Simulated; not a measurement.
C4H4BF2N at 3 levels of theory: results, times and hardware

C4H4BF2N (SMILES CC(C#N)=CB(F)F) has 12 atoms, and is taken here as neutral and with spin multiplicity 1. A run at the CCSD(T)/def2-SVP level (132 basis functions) took 20 s, on 4 threads of an Arm Neoverse V2. Every run below took under a minute.

Neighbour distances include: B–F 1.32 Å, C–N 1.16 Å, C–C 1.35 to 1.51 Å, B–C 1.55 Å. Single points, computed with an electronic-structure code. Each one ran with 4 threads of an Arm Neoverse V2.

Method   Basis                       Energy (hartree)  Correlation energy (hartree)  Wall time  Notes
MP2      def2-TZVPP (304 functions)  −433.50773        −1.40533                      6.0 s      8 frozen orbitals
CCSD(T)  def2-SVP (132 functions)    −432.78732        −1.19794                      20 s       8 frozen orbitals

No cost ratio is given, since the runs differ in settings.

Another geometry was used too. Neighbour distances include: B–F 1.32 Å, C–N 1.15 Å, C–C 1.35 to 1.50 Å, B–C 1.55 Å. Single point, run with an electronic-structure code. Settings: def2-SVP (132 functions); no search from other starts. r²SCAN-D4 took 1.5 s on 4 threads of an Arm Neoverse V2. Result: energy −433.66452 hartree.

The CCSD(T)/def2-SVP run was launched with:
    dft run input.yaml --threads 4 --pin off --max-ram 7830MiB --events-out events.jsonl --progress --plain --runs-dir runs

Times are wall-clock times, each measured once on a host shared with other jobs, which makes it rough. The program was a development build of December 2026, and later builds may differ in speed. Unless noted, its times include a search for a lower state from other starts. The results hold for the settings shown, and need not be converged.
